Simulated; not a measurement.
# What HF and r²SCAN cost for C3H8OSn

C3H8OSn (SMILES CC(C)[O][SnH]) has 13 atoms, and is taken here as neutral and with spin multiplicity 1. A run at the r²SCAN-D4/def2-SVP level (122 basis functions) took 2.7 s, on 2 threads of an Arm Neoverse V2.

Neighbour distances include: Sn–O 2.01 Å, C–O 1.40 Å, C–C 1.53 Å, Sn–H 1.92 Å. Single points, computed with an electronic-structure code. Each run used 2 threads of an Arm Neoverse V2.

| Method | Basis | Energy (hartree) | HOMO–LUMO gap (eV) | Wall time | Notes |
| --- | --- | --- | --- | --- | --- |
| r²SCAN-D4 | def2-SVP (122 functions) | −408.46816 | 2.76 | 2.7 s | no search from other starts; core potential |
| HF | STO-3G (55 functions) | −6153.96747 | – | 0.56 s |  |

No cost ratio is given, since the runs differ in settings.

The r²SCAN-D4/def2-SVP run was launched with `dft run input.yaml --threads 2 --pin off --max-ram 5220MiB --events-out events.jsonl --progress --plain --runs-dir runs`.

Each time is the wall time of a single run on a host shared with other jobs, which makes it rough. The program was a development build of December 2026, and later builds may differ in speed. Unless noted, its times include a search for a lower state from other starts. Results belong to these settings; their convergence is not shown here.
